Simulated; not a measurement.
# How long does r²SCAN take for RbTlBr2?

The system is a crystal of composition RbTlBr2. A relaxation of cell and atoms at the r²SCAN+rVV10 level (8 atoms, 6×6×2 k mesh) took 58 s, on 2 threads of an AMD EPYC 7R13 (Zen 3).

Starting cell: 8 atoms, space group P6_3/mmc, edges of 4.671, 4.671 and 15.933 Å, angles of 90°, 90° and 120°, 37.64 Å³ per atom. Relaxation of cell and atoms, run with an electronic-structure code. Settings: plane waves to 500 eV with PAW; a 6×6×2 k mesh; no spin polarisation. r²SCAN+rVV10 took 58 s on 2 threads of an AMD EPYC 7R13 (Zen 3). Result: relaxed volume 38.07 Å³/atom, gap 3.45 eV.

Starting cell: 8 atoms, space group P6_3/mmc, edges of 4.547, 4.547 and 17.872 Å, angles of 90°, 90° and 120°, 40.01 Å³ per atom. Relaxation of cell and atoms, computed with an electronic-structure code. Settings: plane waves to 420 eV with PAW; a 6×6×2 k mesh; no spin polarisation. PBEsol took 25 s on 2 threads of an AMD EPYC 7R13 (Zen 3). Result: relaxed volume 37.64 Å³/atom, gap 2.96 eV.

The r²SCAN+rVV10 run was launched with `dft run input.yaml --threads 2 --pin off --max-ram 20275MiB --backend cpu --events-out ev --progress --plain --runs-dir out`.

Times are wall-clock times, each measured once on a shared host, where other jobs can slow it. The program was a development build of December 2026, and later builds may differ in speed. Gaps are read on the k mesh, which can miss the band edges. The results hold for the settings shown, and need not be converged.
